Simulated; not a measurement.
# AlNH4Se: results and run times by method

AlNH4Se has 7 atoms, and is taken here as neutral and with spin multiplicity 1. A run at the CCSD(T)/def2-TZVPP level (177 basis functions) needed 54 s, on 2 threads of an Arm Neoverse V1. Every run below took under a minute.

Neighbour distances include: Al–Se 2.76 Å, N–Se 1.85 Å, Se–H 1.47 Å, Al–H 1.69 Å. Single points, run with an electronic-structure code. Settings: def2-TZVPP (177 functions). Hardware for each run: 2 threads of an Arm Neoverse V1.

| Method | Energy (hartree) | Correlation energy (hartree) | HOMO–LUMO gap (eV) | Wall time | Notes |
| --- | --- | --- | --- | --- | --- |
| PBE-D4 | −2700.55191 | – | – | 2.1 s |  |
| r²SCAN-D4 | −2701.03521 | – | – | 4.6 s |  |
| B3LYP-D4 | −2701.18282 | – | – | 3.2 s |  |
| PBE0-D4 | −2700.64986 | – | 3.80 | 3.3 s |  |
| ωB97M-V | −2700.92937 | – | – | 11 s |  |
| CCSD(T) | −2699.13077 | −0.62851 | – | 54 s | 15 frozen orbitals |

On like hardware and at like settings, r²SCAN-D4 took about 2.2 times as long as PBE-D4, ωB97M-V about 5.0 times and CCSD(T) about 26 times.

The CCSD(T) run was launched with `dft run in.yaml --threads 2 --pin off --events-out ev --progress --plain --max-ram 4352MiB`.

Each time is the wall time of a single run on a shared host, where other jobs can slow it. The times of the program are those of a development build of December 2026. Unless noted, its times include a search for a lower state from other starts. Results belong to these settings; their convergence is not shown here.
